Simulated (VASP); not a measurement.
# Timings for Mo12PS23: PBE and r²SCAN

The system is a supercell of composition Mo12PS23 with a charge of −1 per cell. A run at the r²SCAN level (36 atoms, 3×4×2 k mesh) finished in 17 min in VASP, on one NVIDIA H100 GPU and 1 MPI rank on an AMD EPYC 7R13 (Zen 3).

Cell: 36 atoms, edges of 9.507, 6.338 and 12.324 Å, angles of 90°, 90° and 120°, 17.86 Å³ per atom. Single points with forces and stress, computed with VASP 6.6.1. Settings: plane waves to 520 eV with PAW (Mo_sv, P, S); a 3×4×2 k mesh; no spin polarisation. Each one ran with one NVIDIA H100 GPU and 1 MPI rank on an AMD EPYC 7R13 (Zen 3).
- PBE: 9.5 min; largest force 0.023 eV/Å
- r²SCAN (also field gradients): 17 min; largest force 0.286 eV/Å

No cost ratio is given, since the runs differ in settings. The time of r²SCAN includes a first step with PBE, which took 7.5 min.

Each step of the r²SCAN run was launched with `mpirun -np 1 vasp_std > vasp.out`.

Each time is the wall time of a single run on a host shared with other jobs, which makes it rough. Other jobs may have used the GPU too. Results belong to these settings; their convergence is not shown here.
